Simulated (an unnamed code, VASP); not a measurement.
# Zn15S16 at 3 levels of theory: results, times and hardware

The system is a supercell of composition Zn15S16 with a charge of −1 per cell. A run at the r²SCANh level (31 atoms, 1×1×1 k mesh) needed 62 min in VASP, on one NVIDIA H100 GPU and 4 MPI ranks on an AMD EPYC 7R13 (Zen 3).

Cell: 31 atoms, edges of 9.429 Å, angles of 109.5°, 20.81 Å³ per atom. Single points with forces, stress and populations, run with VASP 6.6.1. Settings: a 1×1×1 k mesh; spin-polarised; total moment held.

| Method | Basis | Largest force (eV/Å) | Net moment (μB) | Wall time | Hardware | Notes |
| --- | --- | --- | --- | --- | --- | --- |
| PBE | PAW (S, Zn), 400 eV | 0.017 | 1.00 | 4.2 min | 1 MPI rank, AMD EPYC (Zen 5) |  |
| r²SCANh | PAW (S, Zn), 440 eV | 0.156 | 1.00 | 62 min | 1 × NVIDIA H100 + 4 MPI ranks, AMD EPYC 7R13 (Zen 3) | PRECFOCK = Fast |

No cost ratio is given, since the runs differ in hardware and settings. The time of r²SCANh includes a first step with PBE, which took 2.8 min. A busy host probably lengthened the run of r²SCANh.

Another structure of this composition, at the start: 31 atoms, edges of 9.333 Å, angles of 109.5°, 20.19 Å³ per atom. Relaxation of the atoms, computed with the unnamed code. Further output: populations and fields on a grid. Settings: plane waves to 500 eV with PAW; a 2×2×2 shifted k mesh; spin-polarised; r²SCAN. Result: no gap, net moment 1.00 μB.

Each step of the r²SCANh run was launched with `mpirun -np 4 vasp_gam > vasp.out`.

Times are wall-clock times, each measured once on a host shared with other jobs, which makes it rough. Other jobs may have used the GPU too. The unnamed code was a development build of December 2026. The 1×1×1 mesh is coarse, and a denser one would cost more. Some runs may not have reached the lowest state. Results belong to these settings; their convergence is not shown here.
